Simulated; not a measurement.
# C3H2BrCl: results and run times by method

C3H2BrCl (SMILES ClC1=C(Br)C1) has 7 atoms, and is taken here as neutral and with spin multiplicity 1. A geometry optimisation at the CAM-B3LYP-D4/def2-SVP level (102 basis functions) took 68 s, on 1 thread of an Arm Neoverse N1. Every run below took under five minutes.

Neighbour distances at the start: C–Br 1.85 Å, C–Cl 1.69 Å, C–C 1.31 to 1.52 Å, C–H 1.11 Å. Geometry optimisations, run with an electronic-structure code. Settings: def2-SVP (102 functions). Each one ran with 1 thread of an Arm Neoverse N1.
- PBE-D4: 23 s; energy −3148.52584 hartree, dipole 0.39 D
- CAM-B3LYP-D4: 68 s; energy −3149.30396 hartree, dipole 0.46 D

No cost ratio is given, because of possibly different numbers of steps.

The CAM-B3LYP-D4 run was launched with `dft run input.yaml --threads 1 --pin off --max-ram 2560MiB --backend cpu --events-out ev --progress --plain --runs-dir out`.

Times are wall-clock times, each measured once on a host shared with other jobs, which makes it rough. The times of the program are those of a development build of December 2026. Unless noted, its times include a search for a lower state from other starts. The results hold for the settings shown, and need not be converged.
